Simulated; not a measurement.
# Timings for Cd16AsS15: r²SCAN and HSE06

The system is a supercell of composition Cd16AsS15 with a charge of +1 per cell. A run at the HSE06 level (32 atoms, 1×1×1 shifted k mesh) needed 24 s, on one NVIDIA H100 GPU and 4 threads of an AMD EPYC 7R13 (Zen 3). Every run below took under five minutes.

Cell: 32 atoms, edges of 8.247, 8.247 and 13.421 Å, angles of 90°, 90° and 120°, 24.70 Å³ per atom. Single points with forces, populations and analysis of states, run with an electronic-structure code. Settings: a 1×1×1 shifted k mesh; spin-polarised; symmetry off.
- r²SCAN (plane waves to 500 eV with PAW): 88 s on 4 threads of an AMD EPYC 7R13 (Zen 3); gap 0.73 eV, largest force 0.132 eV/Å, net moment 2.00 μB
- HSE06 (plane waves to 420 eV with PAW): 24 s on one NVIDIA H100 GPU and 4 threads of an AMD EPYC 7R13 (Zen 3); largest force 0.336 eV/Å

No cost ratio is given, since the runs differ in hardware and settings. At one k point in this cell, the results of HSE06 may be off.

The HSE06 run was launched with `dft run in.yaml --threads 4 --pin off --max-ram 38950MiB --runs-dir r --events-out ev --progress --plain --backend cuda --devices 0, --max-vram 37GiB`.

Times are wall-clock times, each measured once on a host shared with other jobs, which makes it rough. Other jobs may have used the GPU too. The times of the program are those of a development build of December 2026. With spin, its times can include a search for a lower state. Gaps lie between the cell's highest filled and lowest empty level on the k mesh. The 1×1×1 mesh is coarse, and a denser one would cost more. The results hold for the settings shown, and need not be converged.
